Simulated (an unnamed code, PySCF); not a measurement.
# C3H4F2O2Si: results and run times by method

C3H4F2O2Si (SMILES FC=C1OC[SiH](F)O1) has 12 atoms, and is taken here as neutral and with spin multiplicity 1. A run at the CCSD(T)/def2-SVP level (136 basis functions) took 32 s in the unnamed code, on 4 threads of an Arm Neoverse V1.

Neighbour distances include: Si–F 1.63 Å, Si–O 1.69 Å, Si–C 1.90 Å, C–F 1.35 Å. Single points, computed with the unnamed code. Each one ran with 4 threads of an Arm Neoverse V1.

| Method | Basis | Energy (hartree) | Correlation energy (hartree) | Wall time | Notes |
| --- | --- | --- | --- | --- | --- |
| MP2 | def2-TZVPP (315 functions) | −755.28007 | −1.54676 | 8.4 s | 12 frozen orbitals |
| CCSD(T) | def2-SVP (136 functions) | −754.33520 | −1.28427 | 32 s | 12 frozen orbitals |

No cost ratio is given, since the runs differ in settings.

Another geometry was used too. Neighbour distances include: Si–F 1.60 Å, Si–O 1.63 Å, Si–C 1.91 Å, C–F 1.35 Å. NMR calculation with field gradients, run with PySCF 2.14.0 (with in-house routines). Settings: pcSseg-1 (163 functions); density fitting; PBE0. Result: mean C shielding 71.4 ppm, mean H shielding 26.78 ppm, HOMO–LUMO gap 6.19 eV.

Neighbour distances include: Si–F 1.60 Å, Si–O 1.63 Å, Si–C 1.91 Å, C–F 1.35 Å. Single point, run with the unnamed code. Settings: def2-SVP (136 functions); no search from other starts. r²SCAN-D4 took 2.0 s on 4 threads of an Arm Neoverse V1. Result: energy −755.69761 hartree.

The CCSD(T)/def2-SVP run was launched with `dft run input.yaml --threads 4 --pin off --max-ram 7830MiB --events-out events.jsonl --progress --plain --runs-dir runs`.

Each time is the wall time of a single run on a shared host, where other jobs can slow it. The times of the unnamed code are those of a development build of December 2026. Unless noted, its times include a search for a lower state from other starts. Results belong to these settings; their convergence is not shown here.
